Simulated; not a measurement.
Cu2B2O4: results and run times by method

Cu2B2O4 has 8 atoms, and is taken here as neutral and with spin multiplicity 1. A run at the B2PLYP/def2-TZVPPD level needed 17 s, on 8 threads of an Arm Neoverse V2. Every run below took under five minutes.

Neighbour distances: Cu–Cu 2.46 Å, Cu–O 1.87 Å, B–O 1.24 to 1.28 Å. Single points, run with an electronic-structure code. Settings: def2-TZVPPD. Each one ran with 8 threads of an Arm Neoverse V2.

Method     Energy (hartree)  Wall time  Notes
PBE-D4     −3631.11911       29 s
r²SCAN-D4  −3631.76914       54 s
B3LYP-D4   −3632.08533       64 s
PBE0-D4    −3631.08208       27 s
ωB97M-V    −3631.69585       53 s
B2PLYP     −3631.18606       17 s       24 frozen orbitals

At the same numerical settings on the same kind of machine, r²SCAN-D4 took about 1.9 times as long as PBE-D4, ωB97M-V about 1.8 times and B2PLYP about 0.61 times. A ratio under one can come from fewer iterations or a quieter host.

The B2PLYP run was launched with:
    dft run input.yaml --threads 8 --pin off --max-ram 22528MiB --backend cpu --events-out ev --progress --plain --runs-dir out

Times are wall-clock times, each measured once on a shared host, where other jobs can slow it. The program was a development build of December 2026, and later builds may differ in speed. Unless noted, its times include a search for a lower state from other starts. The results hold for the settings shown, and need not be converged.
